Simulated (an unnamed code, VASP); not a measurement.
# How long does HSE06 take for NbSb2?

The system is a crystal of composition NbSb2. A run at the HSE06 level (6 atoms, 4×4×2 k mesh) took 1.9 min in the unnamed code, on 4 threads of an Arm Neoverse V1.

Cell: 6 atoms, space group C2/m, edges of 5.460, 5.460 and 8.402 Å, angles of 118.2°, 118.2° and 39.4°, 22.91 Å³ per atom. Single points with forces and stress, run with the unnamed code. Settings: no spin polarisation.

| Method | Basis | k mesh | Gap (eV) | Pressure (GPa) | Largest force (eV/Å) | Wall time | Hardware | Notes |
| --- | --- | --- | --- | --- | --- | --- | --- | --- |
| PBE | PAW, 420 eV | 8×8×4 | none | 1.1 | 0.168 | 11 s | 4 threads, Arm Neoverse V1 | also bands on a path |
| r²SCAN | PAW, 500 eV | 8×8×4 | none | 0.0 | 0.004 | 20 s | 4 threads, Arm Neoverse V1 | also bands on a path |
| HSE06 | PAW, 420 eV | 4×4×2 | none | −2.5 | 0.102 | 1.9 min | 4 threads, Arm Neoverse V1 | also bands on a path and fields on a grid |
| HSE06 | PAW, 420 eV | 4×4×2 | none | −2.5 | 0.102 | 42 s | 1 × NVIDIA H100 + 2 threads, AMD EPYC 7R13 (Zen 3) | also bands on a path |
| PBE0 | PAW, 420 eV | 4×4×2 | 0.53 | −2.7 | 0.169 | 62 s | 4 threads, Arm Neoverse V1 |  |

No ratio to PBE is drawn for the higher levels, since the runs differ in hardware or settings.

Starting cell: 6 atoms, space group C2/m, edges of 5.432, 5.432 and 8.333 Å, angles of 118.2°, 118.2° and 39.1°, 22.35 Å³ per atom. Relaxations of cell and atoms, run with VASP 6.6.1. Settings: plane waves to 600 eV with PAW (Nb_sv, Sb); a 12×12×6 k mesh; no spin polarisation. Each run used 4 MPI ranks on an Intel Xeon 6975P-C (Granite Rapids).

| Method | Relaxed volume (Å³/atom) | Gap (eV) |
| --- | --- | --- |
| PBEsol | 22.16 | none |
| r²SCAN | 22.89 | none |

The cell relaxes to 22.89 Å³ per atom with r²SCAN, against 22.16 with PBEsol.

The HSE06 (CPU) run was launched with `dft run input.yaml --threads 4 --pin off --max-ram 7372MiB --backend cpu --events-out ev --progress --plain --runs-dir out`.

Times are wall-clock times, each measured once on a host shared with other jobs, which makes it rough. Other jobs may have used the GPU too. The unnamed code was a development build of December 2026, and later builds may differ in speed. Gaps are read on the k mesh, which can miss the band edges. The 4×4×2 mesh is coarse, and a denser one would cost more. Results belong to these settings; their convergence is not shown here.
